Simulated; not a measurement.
TlAl2 at 2 levels of theory: results, times and hardware

The system is a crystal of composition TlAl2. A relaxation of cell and atoms at the r²SCAN level (6 atoms, 7×7×7 k mesh) took 17 s, on 2 threads of an Intel Xeon Platinum 8488C (Sapphire Rapids). Every run below took under a minute.

Starting cell: 6 atoms, space group Fd-3m, edges of 5.535 Å, angles of 60°, 19.98 Å³ per atom. Relaxation of cell and atoms, computed with an electronic-structure code. Further output: fields on a grid. Settings: plane waves to 500 eV with PAW; a 7×7×7 k mesh; no spin polarisation. r²SCAN took 17 s on 2 threads of an Intel Xeon Platinum 8488C (Sapphire Rapids). Result: relaxed volume 21.65 Å³/atom, no gap.

Another cell: 6 atoms, space group Fd-3m, edges of 5.245 Å, angles of 60°, 17.00 Å³ per atom. Single point with forces, stress and populations, computed with an electronic-structure code. Settings: plane waves to 420 eV with PAW; an 8×8×8 k mesh; no spin polarisation. PBE took 9.6 s on 1 thread of an Arm Neoverse N1. Result: no gap, pressure 22.5 GPa.

The r²SCAN run was launched with:
    dft run input.yaml --threads 2 --pin off --max-ram 5120MiB --backend cpu --events-out ev --progress --plain --runs-dir out

Times are wall-clock times, each measured once on a shared host, where other jobs can slow it. The times of the program are those of a development build of December 2026. The results hold for the settings shown, and need not be converged.
